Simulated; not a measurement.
# What PBE and CCSD(T) cost for C2H10AlBSi

C2H10AlBSi has 15 atoms, and is taken here as neutral and with spin multiplicity 1. A run at the CCSD(T)/def2-TZVPP level (317 basis functions) finished in 16 min, on 4 threads of an Arm Neoverse V1.

Neighbour distances include: Al–Si 2.60 Å, Si–C 1.85 Å, Al–C 2.06 Å, C–C 1.53 Å. Single points, computed with an electronic-structure code. Hardware for each run: 4 threads of an Arm Neoverse V1.

| Method | Basis | Energy (hartree) | Correlation energy (hartree) | HOMO–LUMO gap (eV) | Dipole (D) | Wall time | Notes |
| --- | --- | --- | --- | --- | --- | --- | --- |
| PBE-D4 | def2-TZVPP (317 functions) | −638.57798 | – | 4.66 | 1.77 | 4.0 s | also forces |
| r²SCAN-D4 | def2-TZVPP (317 functions) | −638.90475 | – | 5.15 | 1.77 | 8.0 s | also forces |
| PBE0-D4 | def2-TZVPP (317 functions) | −638.65852 | – | 6.60 | – | 4.9 s |  |
| ωB97M-V | def2-TZVPP (317 functions) | −638.91222 | – | 10.43 | 1.74 | 19 s | also forces |
| ωB97X-V | def2-TZVPP (317 functions) | −638.91627 | – | 10.83 | – | 13 s |  |
| B2PLYP | def2-TZVPP (317 functions) | −638.67457 | – | – | – | 9.0 s | 13 frozen orbitals |
| MP2 | def2-QZVPP (611 functions) | −637.85802 | −0.71953 | – | – | 40 s | 13 frozen orbitals |
| CCSD(T) | def2-TZVPP (317 functions) | −637.89060 | −0.77345 | – | – | 16 min | 13 frozen orbitals |

With matching settings and hardware, r²SCAN-D4/def2-TZVPP took about 2.0 times as long as PBE-D4/def2-TZVPP, and ωB97M-V/def2-TZVPP about 4.7 times. No ratio to PBE-D4/def2-TZVPP is drawn for the other higher levels, since the runs differ in settings.

The CCSD(T)/def2-TZVPP run was launched with `dft run in.yaml --threads 4 --pin off --events-out ev --progress --plain --max-ram 10444MiB`.

Times are wall-clock times, each measured once on a shared host, where other jobs can slow it. The times of the program are those of a development build of December 2026. Unless noted, its times include a search for a lower state from other starts. The results hold for the settings shown, and need not be converged.
